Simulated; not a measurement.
# Si2PH3: results and run times by method

Si2PH3 (SMILES [SiH2]=[Si]=P) has 6 atoms, and is taken here as neutral and with spin multiplicity 1. A run at the r²SCAN-D4/def2-SVP level (69 basis functions) needed 4.5 s, on 1 thread of an Intel Xeon at 2.5 GHz (Skylake/Cascade Lake). Every run below took under ten seconds.

Neighbour distances: Si–P 2.15 Å, Si–Si 2.26 Å, P–H 1.39 Å, Si–H 1.48 to 1.49 Å. Single points, computed with an electronic-structure code. Hardware for each run: 1 thread of an Intel Xeon at 2.5 GHz (Skylake/Cascade Lake).
- r²SCAN-D4 (def2-SVP, 69 functions; no search from other starts): 4.5 s; energy −921.66035 hartree
- HF (STO-3G, 30 functions): 1.2 s; energy −909.66621 hartree

No ratio is drawn from the two times, since the runs differ in settings.

The r²SCAN-D4/def2-SVP run was launched with `dft run input.yaml --threads 1 --pin off --max-ram 2610MiB --events-out events.jsonl --progress --plain --runs-dir runs`.

Times are wall-clock times, each measured once on a shared host, where other jobs can slow it. The times of the program are those of a development build of December 2026. Unless noted, its times include a search for a lower state from other starts. The results hold for the settings shown, and need not be converged.
